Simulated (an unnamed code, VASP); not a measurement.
# GdZnSi at 4 levels of theory: results, times and hardware

The system is a crystal of composition GdZnSi. A run at the HSE06 level (3 atoms, 6×6×4 k mesh) needed 64 s in the unnamed code, on 4 threads of an Arm Neoverse V1, building on an earlier run.

Cell: 3 atoms, space group P-6m2, edges of 4.115, 4.115 and 4.099 Å, angles of 90°, 90° and 120°, 20.04 Å³ per atom. Single points with forces, stress and populations, run with the unnamed code. Settings: plane waves to 420 eV with PAW; a 6×6×4 k mesh; spin-polarised. Each run used 4 threads of an Arm Neoverse V1.

| Method | Gap (eV) | Pressure (GPa) | Net moment (μB) | Wall time | Notes |
| --- | --- | --- | --- | --- | --- |
| PBE | none | 0.9 | 7.24 | 3.8 s | also fields on a grid |
| CAM-B3LYP | none | 1.3 | 7.47 | 2.6 min | started from an earlier run; also DOS and fields on a grid |
| HSE06 | none | 1.0 | 7.24 | 64 s | started from an earlier run; also DOS |

No ratio to PBE is drawn for CAM-B3LYP or HSE06, since the runs differ in settings.

Another cell: 3 atoms, space group P-6m2, edges of 4.109, 4.109 and 4.113 Å, angles of 90°, 90° and 120°, 20.04 Å³ per atom. Single points with forces, stress and populations, run with VASP 6.6.1. Settings: spin-polarised.

| Method | Basis | k mesh | Gap (eV) | Pressure (GPa) | Net moment (μB) |
| --- | --- | --- | --- | --- | --- |
| PBE | PAW (Gd, Si, Zn), 520 eV | 6×6×4 | none | 1.0 | 7.24 |
| r²SCAN | PAW (Gd, Si, Zn), 800 eV | 9×9×8 | none | 0.0 | 7.36 |

The HSE06 run was launched with `dft run input.yaml --threads 4 --pin off --max-ram 6144MiB --backend cpu --events-out ev --progress --plain --runs-dir out`.

Times are wall-clock times, each measured once on a shared host, where other jobs can slow it. The unnamed code was a development build of December 2026, and later builds may differ in speed. With spin, its times can include a search for a lower state. The results hold for the settings shown, and need not be converged.
